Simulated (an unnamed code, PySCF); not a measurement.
How long does RPA@PBE take for Si8F8?

Si8F8 has 16 atoms, and is taken here as neutral and with spin multiplicity 1. A run at the RPA@PBE/def2-SVP level (256 basis functions) took 12 s in the unnamed code, on 4 threads of an Intel Xeon Platinum 8259CL (Cascade Lake), building on an earlier run.

Neighbour distances: Si–Si 2.30 to 2.49 Å, Si–F 1.62 to 1.63 Å. Single points, computed with the unnamed code. Settings: no search from other starts. Each one ran with 4 threads of an Intel Xeon Platinum 8259CL (Cascade Lake).

Method     Basis                     Energy (hartree)  Correlation energy (hartree)  HOMO–LUMO gap (eV)  Wall time  Notes
PBE-D4     def2-SVP (256 functions)  −3111.89723       –                             2.21                6.0 s      started from an earlier run
r²SCAN-D4  def2-SVP (256 functions)  −3113.23937       –                             2.50                11 s       started from an earlier run
HF         6-31G (176 functions)     −3106.58886       –                             8.67                3.7 s
B3LYP-D4   6-31G (176 functions)     −3114.64094       –                             3.60                6.5 s
PBE0-D4    def2-SVP (256 functions)  −3112.07451       –                             3.72                14 s       started from an earlier run; also forces
MP2        def2-SVP (256 functions)  −3108.09282       −2.18911                      –                   13 s       48 frozen orbitals; started from an earlier run
RPA@PBE    def2-SVP (256 functions)  −3109.02018       −3.32518                      –                   12 s       48 frozen orbitals; started from an earlier run

At the same numerical settings on the same kind of machine, B3LYP-D4/6-31G took about 1.8 times as long as HF/6-31G. No ratio to HF/6-31G is drawn for PBE0-D4/def2-SVP, MP2/def2-SVP or RPA@PBE/def2-SVP, since the runs differ in settings.

Another geometry was used too. Neighbour distances: Si–Si 2.29 to 2.49 Å, Si–F 1.62 to 1.63 Å. NMR calculations, run with PySCF 2.14.0 (with in-house routines). Settings: pcSseg-1 (328 functions); density fitting. Each run used 2 threads of an Intel Xeon Platinum 8375C (Ice Lake).

Method  HOMO–LUMO gap (eV)  Notes
KT2     2.21
PBE0    3.70                also field gradients, a triplet excitation and fields on a grid

The RPA@PBE/def2-SVP run was launched with:
    dft run in.yaml --threads 4 --pin off --events-out ev --progress --plain --max-ram 6963MiB

Times are wall-clock times, each measured once on a shared host, where other jobs can slow it. The unnamed code was a development build of December 2026, and later builds may differ in speed. The results hold for the settings shown, and need not be converged.
